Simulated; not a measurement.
# How long does CCSD(T) take for C4H14B2?

C4H14B2 has 20 atoms, and is taken here as neutral and with spin multiplicity 1. A run at the CCSD(T)/def2-SVP level (154 basis functions) needed 24 s, on 4 threads of an Intel Xeon at 2.8 GHz, building on an earlier run. Every run below took under a minute.

Neighbour distances: B–C 1.59 Å, B–B 1.84 Å, C–H 1.10 Å, B–H 1.34 Å. Single points, computed with an electronic-structure code. Settings: no search from other starts. Each run used 4 threads of an Intel Xeon at 2.8 GHz.

| Method | Basis | Energy (hartree) | Correlation energy (hartree) | HOMO–LUMO gap (eV) | Wall time | Notes |
| --- | --- | --- | --- | --- | --- | --- |
| PBE-D4 | def2-TZVP (270 functions) | −210.33758 | – | 6.30 | 3.7 s | started from an earlier run; also forces |
| revPBE-D4 | def2-TZVP (270 functions) | −210.62987 | – | 6.34 | 2.8 s | started from an earlier run |
| r²SCAN-D4 | def2-TZVP (270 functions) | −210.51742 | – | 6.93 | 4.3 s | started from an earlier run |
| HF | STO-3G (44 functions) | −206.52182 | – | 18.13 | 0.25 s |  |
| BHLYP-D4 | def2-TZVP (270 functions) | −210.53081 | – | 10.80 | 4.0 s | started from an earlier run |
| PBE0-D4 | def2-TZVP (270 functions) | −210.38968 | – | 8.68 | 4.7 s | started from an earlier run |
| PBE-QIDH | def2-TZVP (270 functions) | −210.33784 | – | – | 7.0 s | 6 frozen orbitals; started from an earlier run |
| MP2 | def2-TZVP (270 functions) | −210.00086 | −0.92879 | – | 4.3 s | 6 frozen orbitals; started from an earlier run |
| CCSD(T) | def2-SVP (154 functions) | −209.76384 | −0.90891 | – | 24 s | 6 frozen orbitals; started from an earlier run |

No ratio to PBE-D4/def2-TZVP is drawn for the higher levels, since the runs differ in settings.

The CCSD(T)/def2-SVP run was launched with `dft run in.yaml --threads 4 --pin off --events-out ev --progress --plain --max-ram 4787MiB`.

Times are wall-clock times, each measured once on a host shared with other jobs, which makes it rough. The times of the program are those of a development build of December 2026. The results hold for the settings shown, and need not be converged.
